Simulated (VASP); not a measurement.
How long does r²SCAN take for PdBr?

The system is a crystal of composition PdBr. A run at the r²SCAN level (2 atoms, 10×10×10 k mesh) finished in 99 s in VASP, with 1 MPI rank on an Intel Xeon. Every run below took under five minutes.

Cell: 2 atoms, space group Pm-3m, edges of 3.532 Å, angles of 90°, 22.02 Å³ per atom. Single point with fields on a grid, run with VASP 6.6.1. Settings: plane waves to 550 eV with PAW (Br, Pd); a 10×10×10 k mesh; no spin polarisation. r²SCAN took 99 s with 1 MPI rank on an Intel Xeon. Result: no gap, pressure −7.0 GPa.

The time of r²SCAN includes a first step with PBE, which took 25 s.

Another cell: 2 atoms, space group Pm-3m, edges of 3.644 Å, angles of 90°, 24.19 Å³ per atom. Single point, run with VASP 6.6.1. Settings: plane waves to 520 eV with PAW (Br, Pd); a 6×6×6 k mesh; no spin polarisation. PBEsol took 12 s with 1 MPI rank on an Intel Xeon Platinum 8259CL (Cascade Lake). Result: no gap, pressure −12.0 GPa.

Each step of the r²SCAN run was launched with:
    mpirun -np 1 vasp_std > vasp.out

Times are wall-clock times, each measured once on a shared host, where other jobs can slow it. The results hold for the settings shown, and need not be converged.
